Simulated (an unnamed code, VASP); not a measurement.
# B4SbP3 at 4 levels of theory: results, times and hardware

The system is a crystal of composition B4SbP3. A run at the HSE06 level (8 atoms, 4×4×4 k mesh) needed 4.7 min in the unnamed code, on 4 threads of an Intel Xeon at 2.5 GHz (Skylake/Cascade Lake).

Cell: 8 atoms, space group Amm2, edges of 3.332, 5.797 and 5.797 Å, angles of 70.4°, 90° and 90°, 13.18 Å³ per atom. Single points with forces, stress and bands on a path, computed with the unnamed code. Settings: no spin polarisation. Hardware for each run: 4 threads of an Intel Xeon at 2.5 GHz (Skylake/Cascade Lake).
- PBE (plane waves to 420 eV with PAW; 8×6×6 mesh): 20 s; gap 0.46 eV, pressure 1.3 GPa, largest force 0.099 eV/Å
- r²SCAN (plane waves to 500 eV with PAW; 8×6×6 mesh): 25 s; gap 0.58 eV, pressure 0.0 GPa, largest force 0.007 eV/Å
- HSE06 (plane waves to 420 eV with PAW; 4×4×4 mesh): 4.7 min; gap 1.08 eV, pressure −1.4 GPa, largest force 0.051 eV/Å
- PBE0 (plane waves to 420 eV with PAW; 4×4×4 mesh): 4.6 min; gap 1.77 eV, pressure −1.5 GPa, largest force 0.062 eV/Å

No ratio to PBE is drawn for r²SCAN, HSE06 or PBE0, since the runs differ in settings.

Starting cell: 8 atoms, space group Amm2, edges of 3.342, 5.814 and 5.814 Å, angles of 70.4°, 90° and 90°, 13.30 Å³ per atom. Relaxation of cell and atoms, run with VASP 6.6.1. Settings: plane waves to 550 eV with PAW (B, P, Sb); an 8×4×4 k mesh; no spin polarisation; r²SCAN with 1 MPI rank on an Intel Xeon. Result: relaxed volume 13.18 Å³/atom, gap 0.57 eV.

r²SCAN includes a first relaxation with PBE.

The HSE06 run was launched with `dft run input.yaml --threads 4 --pin off --max-ram 6451MiB --backend cpu --events-out ev --progress --plain --runs-dir out`.

Each time is the wall time of a single run on a host shared with other jobs, which makes it rough. The unnamed code was a development build of December 2026, and later builds may differ in speed. Gaps are read on the k mesh, which can miss the band edges. Results belong to these settings; their convergence is not shown here.
